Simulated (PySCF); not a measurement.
# How long does CAM-B3LYP take for BiH2O2?

BiH2O2 has 5 atoms, and is taken here with a charge of +1 and with spin multiplicity 1. A run at the CAM-B3LYP level (64 basis functions) needed 2.0 s in PySCF, on 2 threads of an Arm Neoverse V2, building on an earlier run. Every run below took under ten seconds.

Neighbour distances: Bi–O 2.05 Å, O–H 0.98 Å. Single points with forces, run with PySCF 2.14.0. Settings: Bi def2-SVP with ECP60, O def2-SVP, H def2-SVP (64 functions); density fitting; started from an earlier run. Each one ran with 2 threads of an Arm Neoverse V2.
- BLYP: 1.8 s; energy −365.85429 hartree, HOMO–LUMO gap 3.08 eV
- M06-L: 2.6 s; energy −366.01167 hartree, HOMO–LUMO gap 3.53 eV
- CAM-B3LYP: 2.0 s; energy −365.80342 hartree, HOMO–LUMO gap 7.59 eV
- TPSSh: 2.2 s; energy −365.82326 hartree, HOMO–LUMO gap 4.09 eV

No ratio to BLYP is drawn for M06-L, CAM-B3LYP or TPSSh, because of a start from an earlier run.

The CAM-B3LYP run was launched with `OMP_NUM_THREADS=2 python run.py`.

Each time is the wall time of a single run on a shared host, where other jobs can slow it. Results belong to these settings; their convergence is not shown here.
